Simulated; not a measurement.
# Timings for Ge5H12: PBE, RPA@PBE and more

Ge5H12 has 17 atoms, and is taken here as neutral and with spin multiplicity 1. A run at the RPA@PBE/def2-TZVP level (312 basis functions) finished in 18 s, on 4 threads of an Arm Neoverse V2, building on an earlier run. Every run below took under a minute.

Neighbour distances: Ge–Ge 2.43 Å, Ge–H 1.54 Å. Single points, run with an electronic-structure code. Settings: def2-TZVP (312 functions); no search from other starts; started from an earlier run. Hardware for each run: 4 threads of an Arm Neoverse V2.

| Method | Energy (hartree) | Correlation energy (hartree) | HOMO–LUMO gap (eV) | Wall time | Notes |
| --- | --- | --- | --- | --- | --- |
| PBE-D4 | −10390.67080 | – | 5.62 | 9.0 s | also forces |
| revPBE-D4 | −10391.49126 | – | 5.70 | 8.0 s |  |
| r²SCAN-D4 | −10392.21783 | – | 6.18 | 16 s |  |
| LC-ωPBE | −10390.90539 | – | 11.99 | 11 s |  |
| PBE0-D4 | −10390.95888 | – | 7.49 | 24 s |  |
| MP2 | −10385.12934 | −1.28408 | – | 21 s | 45 frozen orbitals |
| RPA@PBE | −10385.78258 | −2.07661 | – | 18 s | 45 frozen orbitals |

No ratio to PBE-D4 is drawn for the higher levels, since the runs differ in settings.

The RPA@PBE run was launched with `dft run in.yaml --threads 4 --pin off --events-out ev --progress --plain --max-ram 4787MiB`.

Times are wall-clock times, each measured once on a shared host, where other jobs can slow it. The program was a development build of December 2026, and later builds may differ in speed. The results hold for the settings shown, and need not be converged.
